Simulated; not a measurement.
# C4H5NS2: results and run times by method

C4H5NS2 (SMILES Nc1sccc1S) has 12 atoms, and is taken here as neutral and with spin multiplicity 1. A run at the CCSD(T)/def2-SVP level (131 basis functions) took 39 s, on 2 threads of an Arm Neoverse V1. Every run below took under a minute.

Neighbour distances include: C–S 1.73 to 1.77 Å, C–N 1.37 Å, C–C 1.36 to 1.43 Å, S–H 1.36 Å. Single points, run with an electronic-structure code. Each one ran with 2 threads of an Arm Neoverse V1.

| Method | Basis | Energy (hartree) | Correlation energy (hartree) | Wall time | Notes |
| --- | --- | --- | --- | --- | --- |
| MP2 | def2-TZVPP (309 functions) | −1005.16770 | −1.19521 | 20 s | 15 frozen orbitals |
| CCSD(T) | def2-SVP (131 functions) | −1004.50282 | −1.04439 | 39 s | 15 frozen orbitals |

No cost ratio is given, since the runs differ in settings.

Another geometry was used too. Neighbour distances include: C–S 1.73 to 1.77 Å, C–N 1.37 Å, C–C 1.35 to 1.42 Å, S–H 1.33 Å. Single point, computed with an electronic-structure code. Settings: def2-SVP (131 functions); no search from other starts. r²SCAN-D4 took 4.2 s on 2 threads of an Arm Neoverse V1. Result: energy −1005.97906 hartree, HOMO–LUMO gap 3.92 eV.

The CCSD(T)/def2-SVP run was launched with `dft run input.yaml --threads 2 --pin off --max-ram 5220MiB --events-out events.jsonl --progress --plain --runs-dir runs`.

Each time is the wall time of a single run on a shared host, where other jobs can slow it. The program was a development build of December 2026, and later builds may differ in speed. Unless noted, its times include a search for a lower state from other starts. The results hold for the settings shown, and need not be converged.
